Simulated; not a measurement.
# What r²SCAN and CCSD(T) cost for C6H6OP2

C6H6OP2 (SMILES CC(=O)c1cpccp1) has 15 atoms, and is taken here as neutral and with spin multiplicity 1. A run at the CCSD(T)/def2-SVP level (164 basis functions) took 89 s, on 2 threads of an Intel Xeon at 2.7 GHz.

Neighbour distances: C–P 1.75 to 1.77 Å, C–O 1.22 Å, C–C 1.39 to 1.53 Å, C–H 1.10 to 1.11 Å. Single points, run with an electronic-structure code. Hardware for each run: 2 threads of an Intel Xeon at 2.7 GHz.

| Method | Basis | Energy (hartree) | Correlation energy (hartree) | Wall time | Notes |
| --- | --- | --- | --- | --- | --- |
| MP2 | def2-TZVPP (385 functions) | −988.61074 | −1.47956 | 38 s | 17 frozen orbitals |
| CCSD(T) | def2-SVP (164 functions) | −987.86625 | −1.31436 | 89 s | 17 frozen orbitals |

No ratio is drawn from the two times, since the runs differ in settings.

Another geometry was used too. Neighbour distances: C–P 1.73 to 1.75 Å, C–O 1.21 Å, C–C 1.37 to 1.51 Å, C–H 1.09 Å. Single point, computed with an electronic-structure code. Settings: def2-SVP (164 functions); no search from other starts. r²SCAN-D4 took 4.2 s on 2 threads of an Intel Xeon at 2.7 GHz. Result: energy −989.49334 hartree.

The CCSD(T)/def2-SVP run was launched with `dft run input.yaml --threads 2 --pin off --max-ram 5220MiB --events-out events.jsonl --progress --plain --runs-dir runs`.

Times are wall-clock times, each measured once on a host shared with other jobs, which makes it rough. The times of the program are those of a development build of December 2026. Unless noted, its times include a search for a lower state from other starts. Results belong to these settings; their convergence is not shown here.
